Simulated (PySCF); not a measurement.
# C7H13BO2: results and run times by method

C7H13BO2 (SMILES OB(O)C1C2CCCCC21) has 23 atoms, and is taken here as neutral and with spin multiplicity 1. An NMR calculation at the PBE0/pcSseg-1 level (235 basis functions) took 38 s in PySCF, on 1 thread of an AMD EPYC 9R14 (Zen 4). Every run below took under a minute.

Neighbour distances include: B–O 1.36 to 1.37 Å, C–C 1.49 to 1.53 Å, B–C 1.56 Å, O–H 0.96 Å. NMR calculations, computed with PySCF 2.14.0 (with in-house routines). Settings: pcSseg-1 (235 functions); density fitting. Each run used 1 thread of an AMD EPYC 9R14 (Zen 4).
- B97-2: 41 s; mean C shielding 161.9 ppm, mean H shielding 29.91 ppm, HOMO–LUMO gap 8.46 eV
- PBE0 (also field gradients): 38 s; mean C shielding 162.7 ppm, mean H shielding 29.79 ppm, HOMO–LUMO gap 8.72 eV

No cost ratio is given, since the runs differ in settings.

Each time is the wall time of a single run on a host shared with other jobs, which makes it rough. The results hold for the settings shown, and need not be converged.
